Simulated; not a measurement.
# Timings for C3H8BFOS: PBE, CCSD(T) and more

C3H8BFOS (SMILES CC(C)OB(F)S) has 15 atoms, and is taken here as neutral and with spin multiplicity 1. A run at the CCSD(T)/def2-TZVPP level (340 basis functions) needed 9.0 s, on one NVIDIA H100 GPU and 2 threads of an AMD EPYC 7R13 (Zen 3). Every run below took under ten seconds.

Neighbour distances include: B–S 1.81 Å, C–O 1.44 Å, B–F 1.34 Å, B–O 1.34 Å. Single points, computed with an electronic-structure code. Each run used one NVIDIA H100 GPU and 2 threads of an AMD EPYC 7R13 (Zen 3).

| Method | Basis | Energy (hartree) | Correlation energy (hartree) | HOMO–LUMO gap (eV) | Dipole (D) | Wall time | Notes |
| --- | --- | --- | --- | --- | --- | --- | --- |
| PBE-D4 | def2-TZVPP (340 functions) | −716.98952 | – | 6.05 | 2.40 | 3.9 s | also forces |
| r²SCAN-D4 | def2-TZVPP (340 functions) | −717.34444 | – | 6.78 | 2.47 | 6.0 s | also forces |
| PBE0-D4 | def2-TZVPP (340 functions) | −717.04905 | – | 8.22 | – | 4.2 s |  |
| ωB97M-V | def2-TZVPP (340 functions) | −717.39174 | – | 11.88 | 2.43 | 5.5 s | also forces |
| ωB97X-V | def2-TZVPP (340 functions) | −717.37946 | – | 12.47 | – | 3.0 s |  |
| B2PLYP | def2-TZVPP (340 functions) | −717.17034 | – | – | – | 3.5 s | 11 frozen orbitals |
| MP2 | def2-QZVPP (652 functions) | −716.47629 | −1.37361 | – | – | 4.6 s | 11 frozen orbitals |
| CCSD(T) | def2-TZVPP (340 functions) | −716.45875 | −1.38181 | – | – | 9.0 s | 11 frozen orbitals |

No ratio to PBE-D4/def2-TZVPP is drawn for the higher levels, because of different settings or a GPU on a shared host.

The CCSD(T)/def2-TZVPP run was launched with `dft run in.yaml --threads 2 --pin off --events-out ev --progress --plain --max-ram 22528MiB --backend cuda --devices 0, --max-vram 18GiB`.

Each time is the wall time of a single run on a shared host, where other jobs can slow it. Other jobs may have used the GPU too. The program was a development build of December 2026, and later builds may differ in speed. Unless noted, its times include a search for a lower state from other starts. Results belong to these settings; their convergence is not shown here.
